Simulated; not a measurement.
# What PBE0 and CCSD(T) cost for SiH2Se

SiH2Se (SMILES [SiH2]=[Se]) has 4 atoms, and is taken here as neutral and with spin multiplicity 3, which need not be its ground state. A run at the CCSD(T)/def2-TZVPP level (118 basis functions) took 49 s, on 1 thread of an Intel Xeon Platinum 8259CL (Cascade Lake).

Neighbour distances: Si–Se 2.26 Å, Si–H 1.50 Å. Single point, computed with an electronic-structure code. Settings: def2-TZVPP (118 functions); unrestricted. CCSD(T) (14 frozen orbitals) took 49 s on 1 thread of an Intel Xeon Platinum 8259CL (Cascade Lake). Result: energy −2690.31148 hartree, correlation energy −0.38616 hartree.

Another geometry was used too. Neighbour distances: Si–Se 2.08 Å, Si–H 1.49 Å. Single point, run with an electronic-structure code. Settings: def2-TZVPD (118 functions); unrestricted. PBE0 took 13 s on 1 thread of an Intel Xeon Platinum 8259CL (Cascade Lake). Result: energy −2691.76372 hartree.

The CCSD(T)/def2-TZVPP run was launched with `dft run input.yaml --threads 1 --pin off --max-ram 2610MiB --events-out events.jsonl --progress --plain --runs-dir runs`.

Each time is the wall time of a single run on a host shared with other jobs, which makes it rough. The times of the program are those of a development build of December 2026. Unless noted, its times include a search for a lower state from other starts. Results belong to these settings; their convergence is not shown here.
